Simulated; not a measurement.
# How long does HSE06 take for ZrSi11N16?

The system is a supercell of composition ZrSi11N16 with a charge of +1 per cell. A run at the HSE06 level (28 atoms, 1×1×1 shifted k mesh) finished in 35 s, on 8 threads of an Arm Neoverse V1, building on an earlier run. Every run below took under a minute.

Cell: 28 atoms, edges of 7.663, 7.663 and 5.852 Å, angles of 90°, 90° and 120°, 10.63 Å³ per atom. Single points with forces, computed with an electronic-structure code. Settings: a 1×1×1 shifted k mesh; spin-polarised; total moment held. Each run used 8 threads of an Arm Neoverse V1.
- PBE (plane waves to 550 eV with PAW (an earlier set)): 5.2 s; gap 0.14 eV, largest force 0.007 eV/Å, net moment 1.00 μB
- r²SCAN (plane waves to 500 eV with PAW (an earlier set)): 11 s; gap 0.17 eV, largest force 0.226 eV/Å, net moment 1.00 μB
- HSE06 (plane waves to 420 eV with PAW (an earlier set); started from an earlier run; also populations, field gradients and analysis of states): 35 s; gap 0.69 eV, largest force 0.374 eV/Å, net moment 1.00 μB

No ratio to PBE is drawn for r²SCAN or HSE06, since the runs differ in settings. At one k point in this cell, the results of HSE06 may be off.

The HSE06 run was launched with `dft run input.yaml --threads 8 --pin off --max-ram 18841MiB --backend cpu --events-out ev --progress --plain --runs-dir out`.

Times are wall-clock times, each measured once on a shared host, where other jobs can slow it. The times of the program are those of a development build of December 2026. With spin, its times can include a search for a lower state. Gaps lie between the cell's highest filled and lowest empty level on the k mesh. The 1×1×1 mesh is coarse, and a denser one would cost more. The results hold for the settings shown, and need not be converged.
